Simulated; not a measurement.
# The cost of calculations on C2H5NSeSi

C2H5NSeSi has 10 atoms, and is taken here as neutral and with spin multiplicity 1. A run at the CCSD(T)/def2-TZVPP level (253 basis functions) took 60 s, on 4 threads of an AMD EPYC 9R45 (Zen 5). Every run below took under five minutes.

Neighbour distances include: Si–Se 2.31 Å, C–Se 1.96 Å, Si–N 1.76 Å, Si–C 1.85 to 2.27 Å. Single points, computed with an electronic-structure code. Hardware for each run: 4 threads of an AMD EPYC 9R45 (Zen 5).

| Method | Basis | Energy (hartree) | Correlation energy (hartree) | HOMO–LUMO gap (eV) | Dipole (D) | Wall time | Notes |
| --- | --- | --- | --- | --- | --- | --- | --- |
| LDA | def2-TZVPP (253 functions) | −2819.34773 | – | 3.89 | – | 0.60 s |  |
| revPBE-D4 | def2-TZVPP (253 functions) | −2824.83633 | – | 3.98 | – | 0.80 s |  |
| B97M-V | def2-TZVPP (253 functions) | −2824.58651 | – | 4.52 | – | 3.0 s |  |
| r²SCAN-D4 | def2-TZVPP (253 functions) | −2824.99341 | – | 4.38 | 1.48 | 1.8 s | also forces |
| CAM-B3LYP-D4 | def2-TZVPP (253 functions) | −2825.16667 | – | 8.46 | – | 1.6 s |  |
| HSE06-D4 | def2-TZVPP (253 functions) | −2824.53652 | – | 5.27 | – | 1.5 s |  |
| PBE0-D4 | def2-TZVPP (253 functions) | −2824.54764 | – | 6.05 | – | 1.4 s |  |
| B2PLYP | def2-TZVPP (253 functions) | −2824.49083 | – | – | – | 2.3 s | 17 frozen orbitals |
| MP2 | def2-QZVPP (480 functions) | −2823.28038 | −1.26441 | – | – | 9.5 s | 17 frozen orbitals |
| RPA@PBE | def2-TZVPP (253 functions) | −2823.35327 | −1.46769 | – | – | 2.1 s | 17 frozen orbitals |
| CCSD(T) | def2-TZVPP (253 functions) | −2822.94373 | −0.98998 | – | – | 60 s | 17 frozen orbitals |

With matching settings and hardware, B2PLYP/def2-TZVPP took about 0.77 times as long as B97M-V/def2-TZVPP, RPA@PBE/def2-TZVPP about 0.72 times and CCSD(T)/def2-TZVPP about 20 times. A ratio under one can come from fewer iterations or a quieter host. No ratio to B97M-V/def2-TZVPP is drawn for MP2/def2-QZVPP, since the runs differ in settings.

The CCSD(T)/def2-TZVPP run was launched with `dft run in.yaml --threads 4 --pin off --events-out ev --progress --plain --max-ram 10444MiB`.

Times are wall-clock times, each measured once on a shared host, where other jobs can slow it. The program was a development build of December 2026, and later builds may differ in speed. Unless noted, its times include a search for a lower state from other starts. The results hold for the settings shown, and need not be converged.
